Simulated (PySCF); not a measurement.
# C6H8ClFS: results and run times by method

C6H8ClFS (SMILES CSC(Cl)=C1CCC1F) has 17 atoms, and is taken here as neutral and with spin multiplicity 1. An NMR calculation at the PBE0/pcSseg-1 level (207 basis functions) finished in 91 s in PySCF, on 1 thread of an AMD EPYC. Every run below took under five minutes.

Neighbour distances include: C–Cl 1.73 Å, C–S 1.77 to 1.82 Å, C–F 1.38 Å, C–C 1.33 to 1.54 Å. NMR calculations, run with PySCF 2.14.0 (with in-house routines). Settings: pcSseg-1 (207 functions); density fitting. Each one ran with 1 thread of an AMD EPYC.
- PBE0: 91 s; mean C shielding 112.6 ppm, mean H shielding 28.88 ppm, HOMO–LUMO gap 5.82 eV
- mPW1PW91: 91 s; mean C shielding 111.5 ppm, mean H shielding 28.93 ppm, HOMO–LUMO gap 5.83 eV

Times are wall-clock times, each measured once on a host shared with other jobs, which makes it rough. The results hold for the settings shown, and need not be converged.
